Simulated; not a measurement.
Timings for CdNH3S: HF and r²SCAN

CdNH3S has 6 atoms, and is taken here as neutral and with spin multiplicity 3, which need not be its ground state. A run at the r²SCAN-D4/def2-SVP level (78 basis functions) took 2.2 s, on 2 threads of an Intel Xeon Platinum 8488C (Sapphire Rapids).

Neighbour distances include: Cd–S 2.63 Å, Cd–N 2.04 Å, Cd–H 1.60 Å, S–H 1.34 Å. Single points, computed with an electronic-structure code. Settings: unrestricted. Each run used 2 threads of an Intel Xeon Platinum 8488C (Sapphire Rapids).

Method     Basis                    Energy (hartree)  Wall time  Notes
r²SCAN-D4  def2-SVP (78 functions)  −622.18762        2.2 s      no search from other starts; core potential
HF         STO-3G (44 functions)    −5860.19379       0.79 s

No cost ratio is given, since the runs differ in settings.

The r²SCAN-D4/def2-SVP run was launched with:
    dft run input.yaml --threads 2 --pin off --max-ram 5220MiB --events-out events.jsonl --progress --plain --runs-dir runs

Each time is the wall time of a single run on a shared host, where other jobs can slow it. The program was a development build of December 2026, and later builds may differ in speed. Unless noted, its times include a search for a lower state from other starts. Results belong to these settings; their convergence is not shown here.
